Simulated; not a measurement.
# Timings for C21H12N8S6: PBE and PBE0

C21H12N8S6 has 47 atoms, and is taken here with a charge of −1 and with spin multiplicity 2. A run at the PBE0-D4/def2-SVP level (574 basis functions) took 11 s, on one NVIDIA H100 GPU and 2 threads of an AMD EPYC 7R13 (Zen 3). Every run below took under a minute.

Neighbour distances: C–S 1.75 to 1.78 Å, C–N 1.18 to 1.45 Å, C–C 1.39 to 1.44 Å, C–H 1.10 to 1.12 Å. Single points, computed with an electronic-structure code. Settings: def2-SVP (574 functions); unrestricted; no search from other starts; density fitting. Each one ran with one NVIDIA H100 GPU and 2 threads of an AMD EPYC 7R13 (Zen 3).
- PBE-D4 (started from an earlier run): 8.6 s; energy −3630.68020 hartree
- PBE0-D4: 11 s; energy −3630.86614 hartree

No cost ratio is given, since the runs differ in settings.

The PBE0-D4 run was launched with `dft run in.yaml --threads 2 --pin off --events-out ev --progress --plain --max-ram 22528MiB --backend cuda --devices 0, --max-vram 18GiB`.

Each time is the wall time of a single run on a host shared with other jobs, which makes it rough. Other jobs may have used the GPU too. The times of the program are those of a development build of December 2026. Results belong to these settings; their convergence is not shown here.
